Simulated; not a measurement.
# C2H7NOSi: results and run times by method

C2H7NOSi (SMILES C[Si]1(N)CO1) has 12 atoms, and is taken here as neutral and with spin multiplicity 1. A run at the CCSD(T)/def2-TZVPP level (264 basis functions) took 3.0 min, on 4 threads of an Arm Neoverse V1. Every run below took under five minutes.

Neighbour distances include: Si–O 1.65 Å, Si–N 1.69 Å, Si–C 1.80 to 1.85 Å, C–O 1.50 Å. Single points, run with an electronic-structure code. Each run used 4 threads of an Arm Neoverse V1.

| Method | Basis | Energy (hartree) | Correlation energy (hartree) | HOMO–LUMO gap (eV) | Dipole (D) | Wall time | Notes |
| --- | --- | --- | --- | --- | --- | --- | --- |
| BLYP-D4 | def2-TZVPP (264 functions) | −499.97129 | – | 5.18 | – | 2.0 s |  |
| revPBE-D4 | def2-TZVPP (264 functions) | −499.92878 | – | 5.31 | – | 2.0 s |  |
| B97M-V | def2-TZVPP (264 functions) | −499.92874 | – | 5.82 | – | 9.0 s |  |
| r²SCAN-D4 | def2-TZVPP (264 functions) | −499.89215 | – | 6.27 | 2.72 | 4.8 s | also forces |
| HSE06-D4 | def2-TZVPP (264 functions) | −499.65586 | – | 6.71 | – | 3.1 s |  |
| PBE0-D4 | def2-TZVPP (264 functions) | −499.67397 | – | 7.48 | – | 3.0 s |  |
| r²SCANh-D4 | def2-TZVPP (264 functions) | −499.87952 | – | 7.02 | – | 5.5 s |  |
| PBE-QIDH | def2-TZVPP (264 functions) | −499.55378 | – | – | – | 6.0 s | 9 frozen orbitals |
| MP2 | def2-QZVPP (508 functions) | −499.18638 | −0.97726 | – | – | 24 s | 9 frozen orbitals |
| RPA@PBE | def2-TZVPP (264 functions) | −499.60985 | −1.47734 | – | – | 5.5 s | 9 frozen orbitals |
| CCSD(T) | def2-TZVPP (264 functions) | −499.17508 | −0.98572 | – | – | 3.0 min | 9 frozen orbitals |

On like hardware and at like settings, PBE-QIDH/def2-TZVPP took about 2.9 times as long as BLYP-D4/def2-TZVPP, RPA@PBE/def2-TZVPP about 2.7 times and CCSD(T)/def2-TZVPP about 87 times. No ratio to BLYP-D4/def2-TZVPP is drawn for r²SCAN-D4/def2-TZVPP or MP2/def2-QZVPP, since the runs differ in settings.

The CCSD(T)/def2-TZVPP run was launched with `dft run in.yaml --threads 4 --pin off --events-out ev --progress --plain --max-ram 10444MiB`.

Times are wall-clock times, each measured once on a shared host, where other jobs can slow it. The program was a development build of December 2026, and later builds may differ in speed. Unless noted, its times include a search for a lower state from other starts. The results hold for the settings shown, and need not be converged.
